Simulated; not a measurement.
# Timings for CH2LiN: HF and r²SCAN

CH2LiN (SMILES [Li][CH]=N) has 5 atoms, and is taken here as neutral and with spin multiplicity 1. A run at the r²SCAN-D4/def2-SVP level (47 basis functions) needed 1.2 s, on 1 thread of an Arm Neoverse V1. Every run below took under ten seconds.

Neighbour distances: C–N 1.28 Å, Li–C 1.92 Å, N–H 1.03 Å, C–H 1.10 Å. Single points, run with an electronic-structure code. Each run used 1 thread of an Arm Neoverse V1.

| Method | Basis | Energy (hartree) | Wall time | Notes |
| --- | --- | --- | --- | --- |
| r²SCAN-D4 | def2-SVP (47 functions) | −101.37038 | 1.2 s | no search from other starts |
| HF | STO-3G (17 functions) | −99.53631 | 0.08 s |  |

No ratio is drawn from the two times, since the runs differ in settings.

The r²SCAN-D4/def2-SVP run was launched with `dft run input.yaml --threads 1 --pin off --max-ram 2610MiB --events-out events.jsonl --progress --plain --runs-dir runs`.

Each time is the wall time of a single run on a shared host, where other jobs can slow it. The program was a development build of December 2026, and later builds may differ in speed. Unless noted, its times include a search for a lower state from other starts. The results hold for the settings shown, and need not be converged.
